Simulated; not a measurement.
# CH7KN2Si: results and run times by method

CH7KN2Si (SMILES CN[SiH](N)[K]) has 12 atoms, and is taken here as neutral and with spin multiplicity 1. A run at the r²SCAN-D4/def2-SVP level (119 basis functions) finished in 3.3 s, on 2 threads of an Intel Xeon at 2.7 GHz. Every run below took under ten seconds.

Neighbour distances include: K–Si 3.13 Å, Si–N 1.76 Å, C–N 1.43 Å, Si–H 1.49 Å. Single points, run with an electronic-structure code. Each run used 2 threads of an Intel Xeon at 2.7 GHz.

| Method | Basis | Energy (hartree) | Wall time | Notes |
| --- | --- | --- | --- | --- |
| r²SCAN-D4 | def2-SVP (119 functions) | −1040.80855 | 3.3 s | no search from other starts |
| HF | STO-3G (44 functions) | −1027.65169 | 0.37 s |  |

No cost ratio is given, since the runs differ in settings.

The r²SCAN-D4/def2-SVP run was launched with `dft run input.yaml --threads 2 --pin off --max-ram 4350MiB --events-out events.jsonl --progress --plain --runs-dir runs`.

Times are wall-clock times, each measured once on a host shared with other jobs, which makes it rough. The program was a development build of December 2026, and later builds may differ in speed. Unless noted, its times include a search for a lower state from other starts. Results belong to these settings; their convergence is not shown here.
